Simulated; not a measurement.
Timings for VF3: PBE, CCSD(T) and more

VF3 has 4 atoms, and is taken here as neutral and with spin multiplicity 5, which need not be its ground state. A run at the CCSD(T)/def2-TZVPP level (157 basis functions) needed 3.2 min, on 4 threads of an Arm Neoverse V2, building on an earlier run.

Neighbour distances: V–F 1.77 to 1.95 Å. Single points, run with an electronic-structure code. Settings: unrestricted; no search from other starts; started from an earlier run. Hardware for each run: 4 threads of an Arm Neoverse V2.

Method      Basis                       Energy (hartree)  Correlation energy (hartree)  Wall time  Notes
BLYP-D4     def2-TZVP (138 functions)   −1243.71089       –                             1.6 s
PBE-D4      def2-TZVP (138 functions)   −1243.17656       –                             1.6 s
r²SCAN-D4   def2-TZVP (138 functions)   −1243.53294       –                             4.2 s
HF          def2-TZVP (138 functions)   −1241.37753       –                             2.5 s
PBE0-D4     def2-TZVP (138 functions)   −1243.17756       –                             4.4 s
r²SCANh-D4  def2-TZVP (138 functions)   −1243.50009       –                             9.0 s
ωB97M-V     def2-TZVP (138 functions)   −1243.52872       –                             20 s
MP2         def2-TZVP (138 functions)   −1242.41638       −1.03884                      2.0 s      8 frozen orbitals
RPA@PBE     def2-TZVP (138 functions)   −1242.93644       −1.67976                      2.5 s      8 frozen orbitals
CCSD(T)     def2-TZVPP (157 functions)  −1242.56498       −1.18117                      3.2 min    8 frozen orbitals

No ratio to PBE-D4/def2-TZVP is drawn for the higher levels, because of different settings or a start from an earlier run. The T1 diagnostic reaches 0.048, so coupled cluster is less dependable here than usual.

The CCSD(T)/def2-TZVPP run was launched with:
    dft run in.yaml --threads 4 --pin off --events-out ev --progress --plain --max-ram 3916MiB

Times are wall-clock times, each measured once on a host shared with other jobs, which makes it rough. The program was a development build of December 2026, and later builds may differ in speed. Results belong to these settings; their convergence is not shown here.
